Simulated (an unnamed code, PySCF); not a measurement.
# Timings for C2H8BNSi2: r²SCAN, CCSD(T) and more

C2H8BNSi2 (SMILES BN1[SiH2]C=C[SiH2]1) has 14 atoms, and is taken here as neutral and with spin multiplicity 1. A run at the CCSD(T)/def2-SVP level (132 basis functions) finished in 11 s in the unnamed code, on 4 threads of an Arm Neoverse V1.

Neighbour distances include: Si–N 1.77 Å, Si–C 1.88 Å, C–C 1.35 Å, B–N 1.41 Å. Single points, run with the unnamed code. Each run used 4 threads of an Arm Neoverse V1.
- MP2 (def2-TZVPP, 320 functions; 14 frozen orbitals): 6.3 s; energy −738.40572 hartree, correlation energy −0.85850 hartree
- CCSD(T) (def2-SVP, 132 functions; 14 frozen orbitals): 11 s; energy −737.95121 hartree, correlation energy −0.79144 hartree

No ratio is drawn from the two times, since the runs differ in settings.

Another geometry was used too. Neighbour distances include: Si–N 1.76 Å, Si–C 1.88 Å, B–N 1.40 Å, C–C 1.33 Å. NMR calculation with field gradients, computed with PySCF 2.14.0 (with in-house routines). Settings: pcSseg-1 (156 functions); density fitting; PBE0. Result: mean C shielding 27.8 ppm, mean H shielding 25.72 ppm, HOMO–LUMO gap 7.26 eV.

Another geometry was used too. Neighbour distances include: Si–N 1.76 Å, Si–C 1.88 Å, C–C 1.33 Å, B–N 1.40 Å. Single point, run with the unnamed code. Settings: def2-SVP (132 functions); no search from other starts. r²SCAN-D4 took 1.6 s on 4 threads of an Arm Neoverse V1. Result: energy −739.20851 hartree.

The CCSD(T)/def2-SVP run was launched with `dft run input.yaml --threads 4 --pin off --max-ram 7830MiB --events-out events.jsonl --progress --plain --runs-dir runs`.

Each time is the wall time of a single run on a host shared with other jobs, which makes it rough. The times of the unnamed code are those of a development build of December 2026. Unless noted, its times include a search for a lower state from other starts. The results hold for the settings shown, and need not be converged.
